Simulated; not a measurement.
# How long does r²SCAN take for CH3LiSi3?

CH3LiSi3 has 8 atoms, and is taken here as neutral and with spin multiplicity 1. A run at the r²SCAN-D4/def2-SVP level (92 basis functions) finished in 3.3 s, on 1 thread of an Arm Neoverse V2. Every run below took under ten seconds.

Neighbour distances: Si–Si 2.34 Å, Si–C 1.81 to 1.87 Å, Li–Si 2.51 to 2.56 Å, Si–H 1.48 to 1.50 Å. Single points, run with an electronic-structure code. Each one ran with 1 thread of an Arm Neoverse V2.
- r²SCAN-D4 (def2-SVP, 92 functions; no search from other starts): 3.3 s; energy −915.40565 hartree
- HF (STO-3G, 40 functions): 0.24 s; energy −903.16175 hartree

No ratio is drawn from the two times, since the runs differ in settings.

The r²SCAN-D4/def2-SVP run was launched with `dft run input.yaml --threads 1 --pin off --max-ram 2610MiB --events-out events.jsonl --progress --plain --runs-dir runs`.

Each time is the wall time of a single run on a shared host, where other jobs can slow it. The times of the program are those of a development build of December 2026. Unless noted, its times include a search for a lower state from other starts. Results belong to these settings; their convergence is not shown here.
